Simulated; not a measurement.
# CClF2Sn: results and run times by method

CClF2Sn (SMILES [F][Sn-]=[C](F)Cl) has 5 atoms, and is taken here with a charge of −1 and with spin multiplicity 1. A run at the CCSD(T)/def2-SVPD level (125 basis functions) took 35 s, on 2 threads of an Arm Neoverse V1.

Neighbour distances: Sn–F 2.05 Å, Sn–C 2.08 Å, C–Cl 1.80 Å, C–F 1.36 Å. Single points, computed with an electronic-structure code. Settings: core potential. Hardware for each run: 2 threads of an Arm Neoverse V1.

| Method | Basis | Energy (hartree) | Correlation energy (hartree) | HOMO–LUMO gap (eV) | Wall time | Notes |
| --- | --- | --- | --- | --- | --- | --- |
| PBE0 | def2-TZVPD (219 functions) | −912.08844 | – | 3.56 | 8.4 s | also forces |
| MP2 | def2-TZVPPD (224 functions) | −910.91648 | −1.19638 | – | 9.9 s | 12 frozen orbitals |
| CCSD(T) | def2-SVPD (125 functions) | −910.13459 | −0.85608 | – | 35 s | 12 frozen orbitals |

No ratio to PBE0/def2-TZVPD is drawn for MP2/def2-TZVPPD or CCSD(T)/def2-SVPD, since the runs differ in settings.

Another geometry was used too. Neighbour distances: Sn–F 2.15 Å, Sn–C 2.07 Å, C–Cl 1.79 Å, C–F 1.39 Å. Single point, run with an electronic-structure code. Settings: def2-SVPD (125 functions); no search from other starts; core potential. r²SCAN-D4 took 2.2 s on 2 threads of an Arm Neoverse V1. Result: energy −911.98306 hartree.

The CCSD(T)/def2-SVPD run was launched with `dft run input.yaml --threads 2 --pin off --max-ram 4350MiB --events-out events.jsonl --progress --plain --runs-dir runs`.

Times are wall-clock times, each measured once on a host shared with other jobs, which makes it rough. The times of the program are those of a development build of December 2026. Unless noted, its times include a search for a lower state from other starts. The results hold for the settings shown, and need not be converged.
